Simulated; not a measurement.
Timings for B3H2O3: PBE, MP2 and more

B3H2O3 has 8 atoms, and is taken here as neutral and with spin multiplicity 2. A run at the MP2/def2-SVP level (94 basis functions) finished in 1.1 s, on 1 thread of an Intel Xeon 6975P-C (Granite Rapids).

Neighbour distances: B–O 1.37 to 1.38 Å, B–H 1.20 Å. Single points, computed with an electronic-structure code. Settings: def2-SVP (94 functions); unrestricted. Hardware for each run: 1 thread of an Intel Xeon 6975P-C (Granite Rapids).

Method   Energy (hartree)  Correlation energy (hartree)  Wall time  Notes
PBE      −301.04390        –                             1.9 s
r²SCAN   −301.24554        –                             3.9 s
HF       −299.82089        –                             0.97 s
B3LYP    −301.41611        –                             2.5 s
PBE0-D4  −301.06718        –                             2.8 s
ωB97M-V  −301.31464        –                             9.0 s
MP2      −300.56323        −0.74234                      1.1 s      6 frozen orbitals

No ratio to PBE is drawn for the higher levels, because of different settings or searches for a lower state.

The MP2 run was launched with:
    dft run in.yaml --threads 1 --pin off --max-ram 3480MiB --events-out events.jsonl --progress --plain --runs-dir runs

Each time is the wall time of a single run on a shared host, where other jobs can slow it. The program was a development build of December 2026, and later builds may differ in speed. Unless noted, its times include a search for a lower state from other starts. The results hold for the settings shown, and need not be converged.
